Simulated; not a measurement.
# What PBE and HSE06 cost for YAgSe2

The system is a crystal of composition YAgSe2. A run at the HSE06 level (4 atoms, 4×4×2 k mesh) took 29 s, on 4 threads of an Arm Neoverse N1.

Cell: 4 atoms, space group P4/mmm, edges of 4.092, 4.092 and 5.678 Å, angles of 90°, 23.77 Å³ per atom. Single points with forces and stress, run with an electronic-structure code. Settings: plane waves to 420 eV with PAW; no spin polarisation. Each run used 4 threads of an Arm Neoverse N1.

| Method | k mesh | Gap (eV) | Pressure (GPa) | Wall time |
| --- | --- | --- | --- | --- |
| PBE | 4×4×4 | none | 0.4 | 2.2 s |
| HSE06 | 4×4×2 | none | 0.0 | 29 s |

No cost ratio is given, since the runs differ in settings.

The HSE06 run was launched with `dft run input.yaml --threads 4 --pin off --max-ram 3686MiB --backend cpu --events-out ev --progress --plain --runs-dir out`.

Times are wall-clock times, each measured once on a shared host, where other jobs can slow it. The program was a development build of December 2026, and later builds may differ in speed. The 4×4×2 mesh is coarse, and a denser one would cost more. The results hold for the settings shown, and need not be converged.
